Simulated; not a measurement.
# How long does r²SCAN take for C3H6F2Ge?

C3H6F2Ge (SMILES FC(F)=C[CH2][GeH3]) has 12 atoms, and is taken here as neutral and with spin multiplicity 1. A run at the r²SCAN-D4/def2-SVP level (132 basis functions) finished in 1.7 s, on 4 threads of an Arm Neoverse V1. Every run below took under ten seconds.

Neighbour distances include: Ge–C 1.99 Å, C–F 1.33 to 1.34 Å, C–C 1.32 to 1.49 Å, Ge–H 1.49 to 1.50 Å. Single points, computed with an electronic-structure code. Each run used 4 threads of an Arm Neoverse V1.

| Method | Basis | Energy (hartree) | Wall time | Notes |
| --- | --- | --- | --- | --- |
| r²SCAN-D4 | def2-SVP (132 functions) | −2393.91494 | 1.7 s | no search from other starts |
| HF | STO-3G (49 functions) | −2363.52556 | 0.20 s |  |

No ratio is drawn from the two times, since the runs differ in settings.

The r²SCAN-D4/def2-SVP run was launched with `dft run input.yaml --threads 4 --pin off --max-ram 7830MiB --events-out events.jsonl --progress --plain --runs-dir runs`.

Times are wall-clock times, each measured once on a host shared with other jobs, which makes it rough. The times of the program are those of a development build of December 2026. Unless noted, its times include a search for a lower state from other starts. Results belong to these settings; their convergence is not shown here.
